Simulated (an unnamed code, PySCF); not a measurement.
# What PBE and CCSDT(Q) cost for SiSe

SiSe has 2 atoms, and is taken here as neutral and with spin multiplicity 3, which need not be its ground state. A run at the CCSDT(Q)/cc-pVDZ level (45 basis functions) needed 19 s in the unnamed code, on 1 thread of an Arm Neoverse V1.

Neighbour distances: Si–Se 2.06 Å. Single points, run with the unnamed code. Hardware for each run: 1 thread of an Arm Neoverse V1.

| Method | Basis | Energy (hartree) | Correlation energy (hartree) | Dipole (D) | Wall time | Notes |
| --- | --- | --- | --- | --- | --- | --- |
| PBE | cc-pVDZ (45 functions) | −2690.41326 | – | – | 5.5 s | unrestricted |
| revPBE | cc-pVDZ (45 functions) | −2690.66468 | – | – | 6.0 s | unrestricted |
| r²SCAN | cc-pVDZ (45 functions) | −2690.88003 | – | 1.52 | 16 s | unrestricted; also forces |
| HF | cc-pVDZ (45 functions) | −2688.67793 | – | – | 3.2 s | unrestricted |
| B3LYP | cc-pVDZ (45 functions) | −2690.96793 | – | – | 9.5 s | unrestricted |
| r²SCAN0 | cc-pVDZ (45 functions) | −2690.86830 | – | – | 6.0 s | unrestricted |
| ωB97M-V | cc-pVDZ (45 functions) | −2690.76315 | – | 0.81 | 1.7 min | unrestricted; also forces |
| B2PLYP | cc-pVDZ (45 functions) | −2690.36140 | – | – | 7.0 s | 19 frozen orbitals; unrestricted |
| MP2 | def2-SVPD (65 functions) | −2688.47713 | −0.16475 | – | 13 s | 19 frozen orbitals; restricted open-shell |
| RPA@PBE | cc-pVDZ (45 functions) | −2688.94669 | −0.30318 | – | 12 s | 19 frozen orbitals; unrestricted |
| CCSD(T) | 6-31G (42 functions) | −2688.57025 | −0.27710 | – | 41 s | no frozen orbitals; unrestricted |
| CCSDT | cc-pVDZ (45 functions) | −2688.86378 | −0.20232 | – | 48 s | 19 frozen orbitals; restricted open-shell; no search from other starts; also forces |
| CCSDT(Q) | cc-pVDZ (45 functions) | −2688.86463 | −0.19758 | – | 19 s | 19 frozen orbitals; unrestricted |

No ratio to PBE/cc-pVDZ is drawn for the higher levels, because of different settings or searches for a lower state. Some correlated runs don't start from the lowest Hartree–Fock determinant. ⟨S²⟩ of the unrestricted determinant reaches 2.31, against 2.00 for a pure spin state.

Another geometry was used too. Neighbour distances: Si–Se 2.12 Å. Single points, run with PySCF 2.14.0. Settings: STO-6G (27 functions); unrestricted. Each run used 1 thread of an Arm Neoverse V1.

| Method | Energy (hartree) | Correlation energy (hartree) | Dipole (D) | Notes |
| --- | --- | --- | --- | --- |
| r²SCAN | −2677.43677 | – | 0.77 |  |
| PBE0 | −2677.01375 | – | 2.99 |  |
| B2PLYP | −2676.87645 | – | – | 14 frozen orbitals |
| MP2 | −2675.49714 | −0.03924 | – | 14 frozen orbitals |
| CISD | −2675.51382 | −0.05593 | – | 14 frozen orbitals |
| CCSD(T) | −2675.51802 | −0.06012 | – | 14 frozen orbitals |
| CCSDT | −2675.51946 | −0.06156 | – | 14 frozen orbitals |

CCSDT lies 1.44 millihartree below CCSD(T).

The CCSDT(Q)/cc-pVDZ run was launched with `dft run in.yaml --threads 1 --pin off --events-out ev --progress --plain --max-ram 2393MiB`.

Each time is the wall time of a single run on a shared host, where other jobs can slow it. The times of the unnamed code are those of a development build of December 2026. Unless noted, its times include a search for a lower state from other starts. The results hold for the settings shown, and need not be converged.
